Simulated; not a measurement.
# Timings for CH5AlB: PBE, CCSD(T) and more

CH5AlB has 8 atoms, and is taken here with a charge of −1 and with spin multiplicity 1. A run at the CCSD(T)/def2-TZVPPD level (207 basis functions) needed 42 s, on 2 threads of an Arm Neoverse V1. Every run below took under a minute.

Neighbour distances include: Al–C 1.89 Å, Al–B 2.23 Å, B–C 1.44 Å, Al–H 1.63 to 1.88 Å. Single points, run with an electronic-structure code. Settings: def2-TZVPPD (207 functions). Hardware for each run: 2 threads of an Arm Neoverse V1.

| Method | Energy (hartree) | Correlation energy (hartree) | HOMO–LUMO gap (eV) | Wall time | Notes |
| --- | --- | --- | --- | --- | --- |
| PBE-D4 | −308.18541 | – | – | 2.3 s |  |
| r²SCAN-D4 | −308.35386 | – | – | 4.6 s |  |
| B3LYP-D4 | −308.46974 | – | – | 3.5 s |  |
| PBE0-D4 | −308.22202 | – | 4.80 | 3.0 s |  |
| ωB97M-V | −308.36134 | – | – | 11 s |  |
| CCSD(T) | −307.82539 | −0.44517 | – | 42 s | 7 frozen orbitals |

On like hardware and at like settings, r²SCAN-D4 took about 2.0 times as long as PBE-D4, ωB97M-V about 4.8 times and CCSD(T) about 18 times.

The CCSD(T) run was launched with `dft run in.yaml --threads 2 --pin off --events-out ev --progress --plain --max-ram 4352MiB`.

Times are wall-clock times, each measured once on a shared host, where other jobs can slow it. The times of the program are those of a development build of December 2026. Unless noted, its times include a search for a lower state from other starts. The results hold for the settings shown, and need not be converged.
